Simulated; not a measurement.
# What PBE and CCSD(T) cost for Au2O

Au2O has 3 atoms, and is taken here with a charge of +1 and with spin multiplicity 4, which need not be its ground state. A run at the CCSD(T)/def2-TZVP level (111 basis functions) took 20 s, on 4 threads of an Intel Xeon 6975P-C (Granite Rapids), building on an earlier run. Every run below took under a minute.

Neighbour distances: Au–O 1.93 Å. Single points, run with an electronic-structure code. Settings: def2-TZVP (111 functions); unrestricted; no search from other starts; core potential; started from an earlier run. Hardware for each run: 4 threads of an Intel Xeon 6975P-C (Granite Rapids).

| Method | Energy (hartree) | Correlation energy (hartree) | Wall time | Notes |
| --- | --- | --- | --- | --- |
| PBE-D4 | −346.31297 | – | 0.75 s |  |
| r²SCAN-D4 | −346.37423 | – | 1.6 s |  |
| HF | −344.09846 | – | 1.4 s |  |
| B3LYP-D4 | −346.38044 | – | 1.1 s |  |
| BHLYP-D4 | −345.95517 | – | 8.5 s |  |
| r²SCAN0-D4 | −346.21154 | – | 4.4 s |  |
| RPA@PBE | −345.40219 | −1.47177 | 1.5 s | 1 frozen orbital |
| CCSD(T) | −345.05075 | −0.95229 | 20 s | 1 frozen orbital |

No ratio to PBE-D4 is drawn for the higher levels, because of different settings or a start from an earlier run.

The CCSD(T) run was launched with `dft run in.yaml --threads 4 --pin off --events-out ev --progress --plain --max-ram 3916MiB`.

Times are wall-clock times, each measured once on a host shared with other jobs, which makes it rough. The program was a development build of December 2026, and later builds may differ in speed. Results belong to these settings; their convergence is not shown here.
